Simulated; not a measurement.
What PBE and RPA@PBE cost for MoAg6

MoAg6 has 7 atoms, and is taken here with a charge of +1 and with spin multiplicity 2. A run at the RPA@PBE/def2-TZVP level (280 basis functions) finished in 59 s, on 4 threads of an Intel Xeon Platinum 8488C (Sapphire Rapids), building on an earlier run. Every run below took under five minutes.

Neighbour distances: Ag–Ag 2.69 to 2.82 Å, Mo–Ag 2.73 to 2.76 Å. Single points, run with an electronic-structure code. Settings: def2-TZVP (280 functions); unrestricted; no search from other starts; core potential; started from an earlier run. Hardware for each run: 4 threads of an Intel Xeon Platinum 8488C (Sapphire Rapids).

Method     Energy (hartree)  Correlation energy (hartree)  Wall time  Notes
BLYP-D4    −949.83876        –                             38 s
PBE-D4     −950.14396        –                             53 s       also forces
r²SCAN-D4  −950.36239        –                             90 s
PBE0-D4    −949.97440        –                             67 s
PBE-QIDH   −949.08882        –                             3.9 min    no frozen orbitals
MP2        −947.33424        −3.25657                      89 s       no frozen orbitals
RPA@PBE    −948.19702        −4.31343                      59 s       no frozen orbitals

No ratio to PBE-D4 is drawn for the higher levels, since the runs differ in settings. ⟨S²⟩ of the unrestricted determinant reaches 3.22, against 0.75 for a pure spin state.

The RPA@PBE run was launched with:
    dft run in.yaml --threads 4 --pin off --events-out ev --progress --plain --max-ram 4787MiB

Times are wall-clock times, each measured once on a shared host, where other jobs can slow it. The program was a development build of December 2026, and later builds may differ in speed. Results belong to these settings; their convergence is not shown here.
